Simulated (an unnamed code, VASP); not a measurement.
# How long does r²SCAN take for Na3ScSb2?

The system is a crystal of composition Na3ScSb2. A relaxation of cell and atoms at the r²SCAN+rVV10 level (6 atoms, 6×6×4 k mesh) took 52 s in the unnamed code, on 2 threads of an AMD EPYC 7R13 (Zen 3).

Starting cell: 6 atoms, space group P-3m1, edges of 4.866, 4.866 and 7.114 Å, angles of 90°, 90° and 120°, 24.31 Å³ per atom. Relaxation of cell and atoms, run with the unnamed code. Settings: plane waves to 500 eV with PAW; a 6×6×4 k mesh; no spin polarisation. r²SCAN+rVV10 took 52 s on 2 threads of an AMD EPYC 7R13 (Zen 3). Result: relaxed volume 24.48 Å³/atom, gap 0.23 eV.

The cell is the same as at the start above. Single point with forces and stress, run with VASP 6.6.1. Settings: plane waves to 500 eV with PAW (Na_pv, Sb, Sc_sv); a 6×6×4 k mesh; no spin polarisation. PBEsol result: gap 0.11 eV, pressure 0.2 GPa, largest force 0.008 eV/Å.

The r²SCAN+rVV10 run was launched with `dft run input.yaml --threads 2 --pin off --max-ram 20275MiB --backend cpu --events-out ev --progress --plain --runs-dir out`.

Times are wall-clock times, each measured once on a host shared with other jobs, which makes it rough. The times of the unnamed code are those of a development build of December 2026. Gaps are read on the k mesh, which can miss the band edges. Results belong to these settings; their convergence is not shown here.
